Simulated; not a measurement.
# C2H5AlGe: results and run times by method

C2H5AlGe (SMILES [GeH3][Al]1[CH]=[CH]1) has 9 atoms, and is taken here as neutral and with spin multiplicity 1. A run at the CCSD(T)/def2-TZVPP level (222 basis functions) needed 2.7 min, on 2 threads of an Arm Neoverse V1.

Neighbour distances include: Al–Ge 2.46 Å, Al–C 1.86 Å, C–C 1.36 Å, Ge–H 1.54 Å. Single points, run with an electronic-structure code. Each one ran with 2 threads of an Arm Neoverse V1.

| Method | Basis | Energy (hartree) | Correlation energy (hartree) | HOMO–LUMO gap (eV) | Dipole (D) | Wall time | Notes |
| --- | --- | --- | --- | --- | --- | --- | --- |
| LDA | def2-TZVPP (222 functions) | −2393.64948 | – | 3.28 | – | 1.9 s |  |
| BLYP-D4 | def2-TZVPP (222 functions) | −2398.64341 | – | 3.39 | – | 3.1 s |  |
| B97M-V | def2-TZVPP (222 functions) | −2398.17174 | – | 3.74 | – | 18 s |  |
| r²SCAN-D4 | def2-TZVPP (222 functions) | −2398.52756 | – | 3.82 | 0.77 | 8.0 s | also forces |
| CAM-B3LYP-D4 | def2-TZVPP (222 functions) | −2398.69100 | – | 7.54 | – | 6.0 s |  |
| HSE06-D4 | def2-TZVPP (222 functions) | −2398.12980 | – | 4.47 | – | 6.0 s |  |
| PBE0-D4 | def2-TZVPP (222 functions) | −2398.14048 | – | 5.24 | – | 5.0 s |  |
| B2PLYP | def2-TZVPP (222 functions) | −2398.05007 | – | – | – | 9.0 s | 16 frozen orbitals |
| MP2 | def2-mTZVPP (121 functions) | −2396.41865 | −0.54400 | – | – | 4.1 s | 16 frozen orbitals; also forces |
| RPA@PBE | def2-TZVPP (222 functions) | −2396.90989 | −1.07922 | – | – | 11 s | 16 frozen orbitals |
| CCSD(T) | def2-TZVPP (222 functions) | −2396.59899 | −0.70805 | – | – | 2.7 min | 16 frozen orbitals |

At the same numerical settings on the same kind of machine, B2PLYP/def2-TZVPP took about 4.9 times as long as LDA/def2-TZVPP, RPA@PBE/def2-TZVPP about 5.7 times and CCSD(T)/def2-TZVPP about 87 times. No ratio to LDA/def2-TZVPP is drawn for r²SCAN-D4/def2-TZVPP or MP2/def2-mTZVPP, since the runs differ in settings.

The CCSD(T)/def2-TZVPP run was launched with `dft run in.yaml --threads 2 --pin off --events-out ev --progress --plain --max-ram 4352MiB`.

Times are wall-clock times, each measured once on a shared host, where other jobs can slow it. The times of the program are those of a development build of December 2026. Unless noted, its times include a search for a lower state from other starts. Results belong to these settings; their convergence is not shown here.
